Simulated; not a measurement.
Timings for W3O9: PBE, MP2 and more

W3O9 has 12 atoms, and is taken here as neutral and with spin multiplicity 3, which need not be its ground state. A run at the MP2/def2-SVP level (222 basis functions) finished in 18 s, on 4 threads of an AMD EPYC 7B13 (Zen 3), building on an earlier run. Every run below took under a minute.

Neighbour distances: W–W 2.89 Å, W–O 1.69 to 2.03 Å. Single points, computed with an electronic-structure code. Settings: unrestricted; no search from other starts; core potential; started from an earlier run. Each one ran with 4 threads of an AMD EPYC 7B13 (Zen 3).

Method     Basis                      Energy (hartree)  Correlation energy (hartree)  Wall time  Notes
BLYP-D4    def2-TZVP (399 functions)  −879.11043        –                             17 s
PBE-D4     def2-TZVP (399 functions)  −878.63232        –                             14 s
r²SCAN-D4  def2-TZVP (399 functions)  −878.94197        –                             37 s
BHLYP-D4   def2-TZVP (399 functions)  −878.27441        –                             54 s
PBE0-D4    def2-TZVP (399 functions)  −878.33192        –                             32 s
MP2        def2-SVP (222 functions)   −875.36429        −2.76836                      18 s       9 frozen orbitals

No ratio to PBE-D4/def2-TZVP is drawn for the higher levels, because of different settings or a start from an earlier run. ⟨S²⟩ of the unrestricted determinant reaches 2.36, against 2.00 for a pure spin state.

The MP2/def2-SVP run was launched with:
    dft run in.yaml --threads 4 --pin off --events-out ev --progress --plain --max-ram 6963MiB

Each time is the wall time of a single run on a host shared with other jobs, which makes it rough. The program was a development build of December 2026, and later builds may differ in speed. The results hold for the settings shown, and need not be converged.
